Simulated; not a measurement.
# Timings for BSi5: PBE, CCSD(T) and more

BSi5 has 6 atoms, and is taken here with a charge of −1 and with spin multiplicity 1. A run at the CCSD(T)/def2-TZVPPD level (277 basis functions) took 8.6 min, on 4 threads of an Arm Neoverse V2, building on an earlier run. Every run below took under ten minutes.

Neighbour distances: Si–Si 2.15 to 2.42 Å, B–Si 1.90 to 1.99 Å. Single points, run with an electronic-structure code. Settings: no search from other starts; started from an earlier run. Hardware for each run: 4 threads of an Arm Neoverse V2.
- PBE-D4 (def2-TZVPD, 252 functions; also forces): 3.9 s; energy −1471.56728 hartree, HOMO–LUMO gap 0.60 eV
- r²SCAN-D4 (def2-TZVPD, 252 functions): 7.5 s; energy −1472.15835 hartree, HOMO–LUMO gap 0.71 eV
- HSE06-D4 (def2-TZVPD, 252 functions): 5.5 s; energy −1471.63880 hartree, HOMO–LUMO gap 1.10 eV
- PBE0-D4 (def2-TZVPD, 252 functions): 7.5 s; energy −1471.66967 hartree, HOMO–LUMO gap 1.77 eV
- B2PLYP (def2-TZVPD, 252 functions; 26 frozen orbitals): 9.0 s; energy −1471.67231 hartree
- CCSD(T) (def2-TZVPPD, 277 functions; 26 frozen orbitals): 8.6 min; energy −1469.99439 hartree, correlation energy −0.76172 hartree

No ratio to PBE-D4/def2-TZVPD is drawn for the higher levels, since the runs differ in settings.

The CCSD(T)/def2-TZVPPD run was launched with `dft run in.yaml --threads 4 --pin off --events-out ev --progress --plain --max-ram 4787MiB`.

Times are wall-clock times, each measured once on a host shared with other jobs, which makes it rough. The times of the program are those of a development build of December 2026. Results belong to these settings; their convergence is not shown here.
